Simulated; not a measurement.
# How long does HSE06 take for Mg64Si31S?

The system is a supercell of composition Mg64Si31S with a charge of +1 per cell. A run at the HSE06 level (96 atoms, 1×1×1 shifted k mesh) needed 77 s, on one NVIDIA GB200 GPU and 8 threads of an Arm Neoverse V2.

Cell: 96 atoms, edges of 12.649 Å, angles of 90°, 21.08 Å³ per atom. Single point with forces, populations and analysis of states, run with an electronic-structure code. Settings: plane waves to 420 eV with PAW; a 1×1×1 shifted k mesh; spin-polarised; symmetry off. HSE06 took 77 s on one NVIDIA GB200 GPU and 8 threads of an Arm Neoverse V2. Result: largest force 0.045 eV/Å.

At one k point in this cell, the results of HSE06 may be off.

Starting cell: 96 atoms, edges of 12.649 Å, angles of 90°, 21.08 Å³ per atom. Its atoms' positions may differ from those above. Relaxation of the atoms, run with an electronic-structure code. Further output: populations. Settings: plane waves to 420 eV with PAW; a 1×1×1 shifted k mesh; spin-polarised; symmetry off. PBEsol took 7.0 s on one NVIDIA GB200 GPU and 8 threads of an Arm Neoverse V2. Result: gap 0.08 eV, net moment 0.97 μB.

The HSE06 run was launched with `dft run in.yaml --threads 8 --pin off --max-ram 118750MiB --runs-dir r --events-out ev --progress --plain --backend cuda --devices 0, --max-vram 170GiB`.

Times are wall-clock times, each measured once on a host shared with other jobs, which makes it rough. Other jobs may have used the GPU too. The program was a development build of December 2026, and later builds may differ in speed. With spin, its times can include a search for a lower state. Gaps lie between the cell's highest filled and lowest empty level on the k mesh. Results belong to these settings; their convergence is not shown here.
